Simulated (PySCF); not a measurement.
# C6H10N2: results and run times by method

C6H10N2 (SMILES [H]N=CC1CC=NCC1) has 18 atoms, and is taken here as neutral and with spin multiplicity 1. A TDDFT calculation at the PBE0/def2-SVPD level (240 basis functions) needed 78 s in PySCF, on 1 thread of an Arm Neoverse N1. Every run below took under five minutes.

Neighbour distances: C–N 1.25 to 1.44 Å, C–C 1.50 to 1.53 Å, N–H 1.02 Å, C–H 1.09 to 1.10 Å. TDDFT calculations with polarisability, computed with PySCF 2.14.0 (with in-house routines). Settings: density fitting. Each run used 1 thread of an Arm Neoverse N1.
- KT2 (6-31G-J, 136 functions; 3 singlets and 5 triplets): 51 s; lowest singlet excitation 4.48 eV, HOMO–LUMO gap 4.37 eV
- PBE0 (def2-SVPD, 240 functions; 6 singlets and 2 triplets): 78 s; lowest singlet excitation 4.90 eV, HOMO–LUMO gap 6.73 eV

No ratio is drawn from the two times, since the runs differ in settings.

Each time is the wall time of a single run on a host shared with other jobs, which makes it rough. The results hold for the settings shown, and need not be converged.
